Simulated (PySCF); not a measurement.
# How long does PBE0 take for C6H4Se?

C6H4Se (SMILES C#Cc1ccc[se]1) has 11 atoms, and is taken here as neutral and with spin multiplicity 1. An NMR calculation at the PBE0/pcSseg-1 level (163 basis functions) took 14 s in PySCF, on 1 thread of an Arm Neoverse V2. Every run below took under a minute.

Neighbour distances: C–Se 1.85 to 1.88 Å, C–C 1.22 to 1.42 Å, C–H 1.07 to 1.09 Å. TDDFT calculation with polarisability, computed with PySCF 2.14.0 (with in-house routines). Settings: def2-SVPD (193 functions); density fitting; continuum solvent, chloroform. CAM-B3LYP (6 singlets) took 25 s on 1 thread of an Arm Neoverse V2. Result: lowest singlet excitation 4.56 eV, HOMO–LUMO gap 7.38 eV.

The geometry is the same as above. NMR calculation, run with PySCF 2.14.0 (with in-house routines). Settings: pcSseg-1 (163 functions); density fitting; continuum solvent, cyclohexane. PBE0 took 14 s on 1 thread of an Arm Neoverse V2. Result: mean C shielding 62.2 ppm, mean H shielding 24.72 ppm, HOMO–LUMO gap 5.23 eV.

Times are wall-clock times, each measured once on a shared host, where other jobs can slow it. The results hold for the settings shown, and need not be converged.
